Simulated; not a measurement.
C3H11SbSi: results and run times by method

C3H11SbSi (SMILES C[CH2][Sb]([CH3])[SiH3]) has 16 atoms, and is taken here as neutral and with spin multiplicity 1. A run at the CCSD(T)/def2-SVP level (141 basis functions) needed 35 s, on 4 threads of an Arm Neoverse V1. Every run below took under a minute.

Neighbour distances include: Si–Sb 2.57 Å, C–Sb 2.17 to 2.18 Å, C–C 1.52 Å, Si–H 1.49 Å. Single points, run with an electronic-structure code. Settings: core potential. Each one ran with 4 threads of an Arm Neoverse V1.

Method     Basis                       Energy (hartree)  Correlation energy (hartree)  HOMO–LUMO gap (eV)  Dipole (D)  Wall time  Notes
BLYP-D4    def2-TZVPP (339 functions)  −650.62841        –                             4.53                –           5.5 s
revPBE-D4  def2-TZVPP (339 functions)  −650.72477        –                             4.60                –           5.5 s
B97M-V     def2-TZVPP (339 functions)  −650.66432        –                             4.82                –           23 s
r²SCAN-D4  def2-TZVPP (339 functions)  −650.72975        –                             4.99                1.11        12 s       also forces
HSE06-D4   def2-TZVPP (339 functions)  −650.46347        –                             5.51                –           9.0 s
LC-ωPBE    def2-TZVPP (339 functions)  −650.60658        –                             10.60               –           6.5 s
PBE0-D4    def2-TZVPP (339 functions)  −650.48087        –                             6.26                –           11 s
PBE-QIDH   def2-TZVPP (339 functions)  −650.17021        –                             –                   –           17 s       12 frozen orbitals
MP2        def2-TZVPP (339 functions)  −649.27577        −1.02697                      –                   –           11 s       12 frozen orbitals
RPA@PBE    def2-TZVPP (339 functions)  −649.86698        −1.68116                      –                   –           17 s       12 frozen orbitals
CCSD(T)    def2-SVP (141 functions)    −648.77142        −0.76690                      –                   –           35 s       12 frozen orbitals

With matching settings and hardware, PBE-QIDH/def2-TZVPP took about 3.1 times as long as revPBE-D4/def2-TZVPP, MP2/def2-TZVPP about 2.0 times and RPA@PBE/def2-TZVPP about 3.1 times. No ratio to revPBE-D4/def2-TZVPP is drawn for r²SCAN-D4/def2-TZVPP or CCSD(T)/def2-SVP, since the runs differ in settings.

The CCSD(T)/def2-SVP run was launched with:
    dft run in.yaml --threads 4 --pin off --events-out ev --progress --plain --max-ram 11315MiB

Each time is the wall time of a single run on a host shared with other jobs, which makes it rough. The times of the program are those of a development build of December 2026. Unless noted, its times include a search for a lower state from other starts. Results belong to these settings; their convergence is not shown here.
